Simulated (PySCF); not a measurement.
# The cost of calculations on C2H13NOSi3

C2H13NOSi3 (SMILES CO[SiH2]N([SiH3])[SiH2]C) has 20 atoms, and is taken here as neutral and with spin multiplicity 1. An NMR calculation at the PBE0/pcSseg-1 level (205 basis functions) needed 64 s in PySCF, on 1 thread of an Arm Neoverse N1. Every run below took under five minutes.

Neighbour distances include: Si–O 1.66 Å, Si–N 1.74 to 1.77 Å, Si–C 1.88 Å, C–O 1.40 Å. NMR calculations, run with PySCF 2.14.0 (with in-house routines). Settings: pcSseg-1 (205 functions); density fitting. Each run used 1 thread of an Arm Neoverse N1.

| Method | Mean C shielding (ppm) | Mean H shielding (ppm) | HOMO–LUMO gap (eV) | Wall time | Notes |
| --- | --- | --- | --- | --- | --- |
| B97-2 | 160.0 | 27.91 | 7.43 | 58 s |  |
| PBE0 | 160.9 | 27.75 | 7.62 | 64 s | also field gradients |

No cost ratio is given, since the runs differ in settings.

Times are wall-clock times, each measured once on a shared host, where other jobs can slow it. The results hold for the settings shown, and need not be converged.
